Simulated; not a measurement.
# C5H8Cl2O at 3 levels of theory: results, times and hardware

C5H8Cl2O (SMILES O=CC(CCl)CCCl) has 16 atoms, and is taken here as neutral and with spin multiplicity 1. A run at the CCSD(T)/def2-SVP level (160 basis functions) took 41 s, on 4 threads of an Arm Neoverse V2. Every run below took under a minute.

Neighbour distances: C–Cl 1.81 to 1.82 Å, C–O 1.20 Å, C–C 1.52 to 1.53 Å, C–H 1.10 to 1.12 Å. Single points, run with an electronic-structure code. Each run used 4 threads of an Arm Neoverse V2.
- MP2 (def2-TZVPP, 382 functions; 16 frozen orbitals): 11 s; energy −1189.43178 hartree, correlation energy −1.45072 hartree
- CCSD(T) (def2-SVP, 160 functions; 16 frozen orbitals): 41 s; energy −1188.61562 hartree, correlation energy −1.25610 hartree

No cost ratio is given, since the runs differ in settings.

Another geometry was used too. Neighbour distances: C–Cl 1.78 to 1.79 Å, C–O 1.20 Å, C–C 1.51 to 1.53 Å, C–H 1.09 to 1.11 Å. Single point, computed with an electronic-structure code. Settings: def2-SVP (160 functions); no search from other starts. r²SCAN-D4 took 2.2 s on 4 threads of an Arm Neoverse V2. Result: energy −1190.26314 hartree.

The CCSD(T)/def2-SVP run was launched with `dft run input.yaml --threads 4 --pin off --max-ram 7830MiB --events-out events.jsonl --progress --plain --runs-dir runs`.

Each time is the wall time of a single run on a host shared with other jobs, which makes it rough. The times of the program are those of a development build of December 2026. Unless noted, its times include a search for a lower state from other starts. Results belong to these settings; their convergence is not shown here.
